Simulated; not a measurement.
# The cost of calculations on CClFTe

CClFTe (SMILES F[C](Cl)[Te-]) has 4 atoms, and is taken here with a charge of −1 and with spin multiplicity 2. A run at the CCSD(T)/def2-SVPD level (105 basis functions) took 42 s, on 2 threads of an Arm Neoverse V2.

Neighbour distances: C–Te 2.10 Å, C–Cl 1.82 Å, C–F 1.37 Å. Single points, computed with an electronic-structure code. Settings: unrestricted; core potential. Each run used 2 threads of an Arm Neoverse V2.

| Method | Basis | Energy (hartree) | Correlation energy (hartree) | Wall time | Notes |
| --- | --- | --- | --- | --- | --- |
| PBE0 | def2-TZVPD (182 functions) | −865.97958 | – | 6.9 s | also forces |
| MP2 | def2-TZVPPD (187 functions) | −864.92310 | −1.04633 | 8.4 s | 11 frozen orbitals |
| CCSD(T) | def2-SVPD (105 functions) | −864.18746 | −0.63562 | 42 s | 11 frozen orbitals |

No ratio to PBE0/def2-TZVPD is drawn for MP2/def2-TZVPPD or CCSD(T)/def2-SVPD, since the runs differ in settings.

Another geometry was used too. Neighbour distances: C–Te 2.08 Å, C–Cl 1.84 Å, C–F 1.42 Å. Single point, run with an electronic-structure code. Settings: def2-SVPD (105 functions); unrestricted; no search from other starts; core potential. r²SCAN-D4 took 3.3 s on 2 threads of an Arm Neoverse V2. Result: energy −865.95362 hartree.

The CCSD(T)/def2-SVPD run was launched with `dft run input.yaml --threads 2 --pin off --max-ram 4350MiB --events-out events.jsonl --progress --plain --runs-dir runs`.

Times are wall-clock times, each measured once on a shared host, where other jobs can slow it. The program was a development build of December 2026, and later builds may differ in speed. Unless noted, its times include a search for a lower state from other starts. The results hold for the settings shown, and need not be converged.
